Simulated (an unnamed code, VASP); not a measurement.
Timings for Ca2Si: r²SCAN

The system is a crystal of composition Ca2Si. A relaxation of cell and atoms at the r²SCAN+rVV10 level (6 atoms, 4×4×4 k mesh) finished in 24 min in VASP, with 1 MPI rank on an Intel Xeon.

Starting cell: 6 atoms, space group Pn-3m, edges of 6.360 Å, angles of 90°, 42.89 Å³ per atom. Relaxation of cell and atoms, computed with VASP 6.6.1. Settings: plane waves to 550 eV with PAW (Ca_sv, Si); a 4×4×4 k mesh; no spin polarisation. r²SCAN+rVV10 took 24 min with 1 MPI rank on an Intel Xeon. Result: relaxed volume 44.17 Å³/atom, no gap.

The time of r²SCAN+rVV10 includes a first relaxation with PBE, which took 2.3 min.

Starting cell: 6 atoms, space group Pn-3m, edges of 5.691 Å, angles of 90°, 30.72 Å³ per atom. Relaxation of cell and atoms, computed with the unnamed code. Settings: plane waves to 420 eV with PAW; a 4×4×4 k mesh; no spin polarisation; PBEsol. Result: relaxed volume 42.89 Å³/atom, no gap.

Each step of the r²SCAN+rVV10 run was launched with:
    mpirun -np 1 vasp_std > vasp.out

Times are wall-clock times, each measured once on a host shared with other jobs, which makes it rough. The unnamed code was a development build of December 2026. Results belong to these settings; their convergence is not shown here.
